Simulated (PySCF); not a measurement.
C7H9FO: results and run times by method

C7H9FO (SMILES C=C1CCC1=COCF) has 18 atoms, and is taken here as neutral and with spin multiplicity 1. An NMR calculation at the PBE0/pcSseg-1 level (198 basis functions) took 80 s in PySCF, on 1 thread of an Intel Xeon Platinum 8488C (Sapphire Rapids).

Neighbour distances: C–F 1.35 Å, C–O 1.36 to 1.39 Å, C–C 1.32 to 1.54 Å, C–H 1.08 to 1.10 Å. NMR calculations with field gradients, run with PySCF 2.14.0 (with in-house routines). Settings: density fitting. Each run used 1 thread of an Intel Xeon Platinum 8488C (Sapphire Rapids).

Method  Basis                     Mean C shielding (ppm)  Mean H shielding (ppm)  HOMO–LUMO gap (eV)  Wall time  Notes
revPBE  MINI (54 functions)       138.8                   25.99                   3.51                14 s       continuum solvent, tetrahydrofuran; also a triplet excitation
PBE0    pcSseg-1 (198 functions)  89.8                    27.22                   5.30                80 s       also fields on a grid

No cost ratio is given, since the runs differ in settings.

Each time is the wall time of a single run on a host shared with other jobs, which makes it rough. Results belong to these settings; their convergence is not shown here.
